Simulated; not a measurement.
# C8H16Cl2N2Sn: results and run times by method

C8H16Cl2N2Sn has 29 atoms, and is taken here as neutral and with spin multiplicity 3, which need not be its ground state. A run at the PBE0-D4/def2-TZVP level (530 basis functions) needed 9.0 s, on one NVIDIA H100 GPU and 2 threads of an AMD EPYC 7R13 (Zen 3). Every run below took under ten seconds.

Neighbour distances include: Sn–Cl 2.39 Å, Sn–N 2.04 to 2.06 Å, C–N 1.46 to 1.47 Å, C–C 1.55 to 1.56 Å. Single points, computed with an electronic-structure code. Settings: def2-TZVP (530 functions); unrestricted; no search from other starts; density fitting; core potential. Each run used one NVIDIA H100 GPU and 2 threads of an AMD EPYC 7R13 (Zen 3).

| Method | Energy (hartree) | Wall time | Notes |
| --- | --- | --- | --- |
| PBE-D4 | −1557.95303 | 4.8 s | started from an earlier run |
| r²SCAN-D4 | −1558.63166 | 8.0 s | started from an earlier run |
| PBE0-D4 | −1558.06773 | 9.0 s |  |

No ratio to PBE-D4 is drawn for r²SCAN-D4 or PBE0-D4, because of different settings or a start from an earlier run.

The PBE0-D4 run was launched with `dft run in.yaml --threads 2 --pin off --events-out ev --progress --plain --max-ram 32768MiB --backend cuda --devices 0, --max-vram 18GiB`.

Each time is the wall time of a single run on a host shared with other jobs, which makes it rough. Other jobs may have used the GPU too. The times of the program are those of a development build of December 2026. Results belong to these settings; their convergence is not shown here.
